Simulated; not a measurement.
# Y3In13O24: results and run times by method

The system is a periodic cell of composition Y3In13O24. A run at the HSE06+SOC level (80 atoms, 1×1×1 k mesh) needed 8.7 min, on one NVIDIA H100 GPU and 4 threads of an AMD EPYC 7R13 (Zen 3). Every run below took under ten minutes.

Cell: 80 atoms, space group P1, edges of 10.240 Å, angles of 90°, 13.42 Å³ per atom. Single point with forces, populations and analysis of states, run with an electronic-structure code. Settings: plane waves to 420 eV with fully relativistic PAW; a 1×1×1 k mesh; noncollinear spin. HSE06+SOC took 8.7 min on one NVIDIA H100 GPU and 4 threads of an AMD EPYC 7R13 (Zen 3). Result: gap 3.15 eV, largest force 0.195 eV/Å.

Starting cell: 80 atoms, space group P1, edges of 10.234 Å, angles of 90°, 13.40 Å³ per atom. Relaxation of the atoms and part of the cell, run with an electronic-structure code. Further output: populations and fields on a grid. Settings: plane waves to 420 eV with PAW; a 1×1×1 shifted k mesh; no spin polarisation; symmetry off. PBEsol took 21 s on one NVIDIA H100 GPU and 4 threads of an AMD EPYC 7R13 (Zen 3). Result: relaxed volume 13.42 Å³/atom, gap 2.44 eV.

The HSE06+SOC run was launched with `dft run in.yaml --threads 4 --pin off --max-ram 42750MiB --runs-dir r --events-out ev --progress --plain --backend cuda --devices 0, --max-vram 37GiB`.

Times are wall-clock times, each measured once on a host shared with other jobs, which makes it rough. Other jobs may have used the GPU too. The program was a development build of December 2026, and later builds may differ in speed. With spin, its times can include a search for a lower state. Gaps are read on the k mesh, which can miss the band edges. The results hold for the settings shown, and need not be converged.
